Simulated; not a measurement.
# What PBE and PBE0 cost for C6H3F2O3S

C6H3F2O3S has 15 atoms, and is taken here as neutral and with spin multiplicity 2. A run at the PBE0-D4/def2-SVP level (187 basis functions) took 12 s, on 4 threads of an Intel Xeon Platinum 8488C (Sapphire Rapids). Every run below took under a minute.

Neighbour distances include: S–O 1.48 to 1.49 Å, C–S 1.83 Å, C–F 1.34 to 1.35 Å, C–C 1.39 to 1.40 Å. Single points, run with an electronic-structure code. Settings: def2-SVP (187 functions); unrestricted; no search from other starts. Each one ran with 4 threads of an Intel Xeon Platinum 8488C (Sapphire Rapids).

| Method | Energy (hartree) | Wall time | Notes |
| --- | --- | --- | --- |
| PBE-D4 | −1052.39824 | 4.5 s | started from an earlier run |
| revPBE-D4 | −1053.03337 | 4.9 s | started from an earlier run |
| PBE0-D4 | −1052.40156 | 12 s |  |

No ratio to PBE-D4 is drawn for PBE0-D4, since the runs differ in settings.

The PBE0-D4 run was launched with `dft run in.yaml --threads 4 --pin off --events-out ev --progress --plain --max-ram 6963MiB`.

Times are wall-clock times, each measured once on a host shared with other jobs, which makes it rough. The program was a development build of December 2026, and later builds may differ in speed. The results hold for the settings shown, and need not be converged.
